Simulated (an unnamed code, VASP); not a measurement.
# Timings for MoSn3: PBE and r²SCAN

The system is a crystal of composition MoSn3. A relaxation of cell and atoms at the r²SCAN level (4 atoms, 8×8×8 k mesh) took 12 min in VASP, with 1 MPI rank on an Intel Xeon.

Starting cell: 4 atoms, space group Pm-3m, edges of 4.486 Å, angles of 90°, 22.56 Å³ per atom. Relaxation of cell and atoms, run with VASP 6.6.1. Settings: plane waves to 550 eV with PAW (Mo_sv, Sn_d); an 8×8×8 k mesh; no spin polarisation. r²SCAN took 12 min with 1 MPI rank on an Intel Xeon. Result: relaxed volume 21.74 Å³/atom, no gap.

The time of r²SCAN includes a first relaxation with PBE, which took 2.2 min.

Starting cell: 4 atoms, space group Pm-3m, edges of 4.878 Å, angles of 90°, 29.02 Å³ per atom. Relaxation of cell and atoms, computed with the unnamed code. Settings: plane waves to 420 eV with PAW; a 4×4×4 k mesh; no spin polarisation; PBE. Result: relaxed volume 36.33 Å³/atom, gap 0.28 eV.

Each step of the r²SCAN run was launched with `mpirun -np 1 vasp_std > vasp.out`.

Each time is the wall time of a single run on a host shared with other jobs, which makes it rough. The unnamed code was a development build of December 2026. Gaps are read on the k mesh, which can miss the band edges. Results belong to these settings; their convergence is not shown here.
